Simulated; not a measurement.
# SrZn5: results and run times by method

The system is a periodic cell of composition SrZn5. A relaxation of cell and atoms at the r²SCAN level (24 atoms, 2×5×4 k mesh) took 3.3 min, on 6 threads of an Intel Xeon 6975P-C (Granite Rapids).

Starting cell: 24 atoms, space group Pnma, edges of 13.150, 5.320 and 6.720 Å, angles of 90°, 19.59 Å³ per atom. Relaxation of cell and atoms, computed with an electronic-structure code. Settings: plane waves to 500 eV with PAW (an earlier set); a 2×5×4 k mesh; no spin polarisation. r²SCAN took 3.3 min on 6 threads of an Intel Xeon 6975P-C (Granite Rapids). Result: relaxed volume 18.72 Å³/atom, no gap.

Starting cell: 24 atoms, space group Pnma, edges of 12.917, 5.269 and 6.619 Å, angles of 90°, 18.77 Å³ per atom. Relaxation of cell and atoms, computed with an electronic-structure code. Settings: plane waves to 420 eV with PAW; a 4×8×6 k mesh; no spin polarisation. PBE took 16 min on 4 threads of an Arm Neoverse V1. Result: relaxed volume 19.50 Å³/atom, no gap.

The r²SCAN run was launched with `dft run input.yaml --threads 6 --pin off --max-ram 14336MiB --backend cpu --events-out ev --progress --plain --runs-dir out`.

Times are wall-clock times, each measured once on a shared host, where other jobs can slow it. The times of the program are those of a development build of December 2026. The results hold for the settings shown, and need not be converged.
